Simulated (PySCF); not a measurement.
# C2H11BN2O: results and run times by method

C2H11BN2O (SMILES COC.NBN) has 17 atoms, and is taken here as neutral and with spin multiplicity 1. A run at the B97-2/ma-def2-TZVP level (276 basis functions) took 17 s in PySCF, on 1 thread of an Arm Neoverse V1.

Neighbour distances include: C–O 1.40 Å, B–N 1.41 Å, N–H 1.01 Å, C–H 1.10 to 1.11 Å. No bond of normal length joins BN2H5 and C2H6O, which come within 2.23 Å. Single points, run with PySCF 2.14.0 (with in-house routines). Settings: density fitting. Hardware for each run: 1 thread of an Arm Neoverse V1.

| Method | Basis | Energy (hartree) | HOMO–LUMO gap (eV) | Dipole (D) | Wall time |
| --- | --- | --- | --- | --- | --- |
| OPBE | pcseg-1 (139 functions) | −292.26439 | 5.60 | 3.25 | 12 s |
| B97-2 | ma-def2-TZVP (276 functions) | −292.48949 | 6.18 | 3.01 | 17 s |
| ωB97X-D3(BJ) | ma-def2-TZVP (276 functions) | −292.71783 | 9.96 | 3.05 | 22 s |

No ratio to OPBE/pcseg-1 is drawn for B97-2/ma-def2-TZVP or ωB97X-D3(BJ)/ma-def2-TZVP, since the runs differ in settings.

Each time is the wall time of a single run on a host shared with other jobs, which makes it rough. The results hold for the settings shown, and need not be converged.
